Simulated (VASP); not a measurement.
# KMnSb at 3 levels of theory: results, times and hardware

The system is a crystal of composition KMnSb. A run at the r²SCAN level (6 atoms, 7×7×4 k mesh) needed 18 min in VASP, with 1 MPI rank on an Intel Xeon.

Cell: 6 atoms, space group P4/nmm, edges of 4.629, 4.629 and 8.121 Å, angles of 90°, 29.00 Å³ per atom. Single points with forces, stress and populations, computed with VASP 6.6.1. Settings: spin-polarised.
- PBE (plane waves to 500 eV with PAW (K_sv, Mn_pv, Sb); 4×4×2 mesh; also fields on a grid): 3.2 min with 1 MPI rank on an AMD EPYC 7R13 (Zen 3); no gap, pressure 0.6 GPa, largest force 0.257 eV/Å, net moment 8.83 μB
- PBEsol (plane waves to 520 eV with PAW (K_sv, Mn_pv, Sb); 8×8×6 mesh): 5.3 min with 4 MPI ranks on an Intel Xeon Platinum 8259CL (Cascade Lake); gap 0.72 eV, pressure −2.2 GPa, largest force 0.647 eV/Å, net moment 0.00 μB
- r²SCAN (plane waves to 550 eV with PAW (K_sv, Mn_pv, Sb); 7×7×4 mesh; also fields on a grid): 18 min with 1 MPI rank on an Intel Xeon; no gap, pressure 2.0 GPa, largest force 0.145 eV/Å, net moment 9.69 μB

No ratio to PBE is drawn for r²SCAN, since the runs differ in hardware and settings. The time of r²SCAN includes a first step with PBE, which took 6.1 min.

Each step of the r²SCAN run was launched with `mpirun -np 1 vasp_std > vasp.out`.

Each time is the wall time of a single run on a shared host, where other jobs can slow it. Gaps are read on the k mesh, which can miss the band edges. Results belong to these settings; their convergence is not shown here.
